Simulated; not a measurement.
What PBE and CCSD(T) cost for In5

In5 has 5 atoms, and is taken here with a charge of +1 and with spin multiplicity 5, which need not be its ground state. A run at the CCSD(T)/def2-SVP level (130 basis functions) needed 2.4 min, on 4 threads of an Arm Neoverse V2, building on an earlier run.

Neighbour distances: In–In 3.12 to 3.41 Å. Single points, run with an electronic-structure code. Settings: unrestricted; no search from other starts. Each one ran with 4 threads of an Arm Neoverse V2.

Method     Basis                      Energy (hartree)  Correlation energy (hartree)  Wall time  Notes
PBE-D4     def2-TZVP (250 functions)  −950.62900        –                             7.5 s      core potential; started from an earlier run
r²SCAN-D4  def2-TZVP (250 functions)  −950.93869        –                             17 s       core potential; started from an earlier run
HF         STO-3G (135 functions)     −28414.20683      –                             18 s
BHLYP-D4   def2-TZVP (250 functions)  −950.20817        –                             31 s       core potential; started from an earlier run
PBE0-D4    def2-TZVP (250 functions)  −950.59856        –                             27 s       core potential; started from an earlier run
MP2        def2-TZVP (250 functions)  −947.32991        −1.34762                      19 s       20 frozen orbitals; core potential; started from an earlier run
CCSD(T)    def2-SVP (130 functions)   −946.36543        −0.40503                      2.4 min    20 frozen orbitals; core potential; started from an earlier run

No ratio to PBE-D4/def2-TZVP is drawn for the higher levels, because of different settings or a start from an earlier run.

The CCSD(T)/def2-SVP run was launched with:
    dft run in.yaml --threads 4 --pin off --events-out ev --progress --plain --max-ram 4787MiB

Times are wall-clock times, each measured once on a shared host, where other jobs can slow it. The program was a development build of December 2026, and later builds may differ in speed. The results hold for the settings shown, and need not be converged.
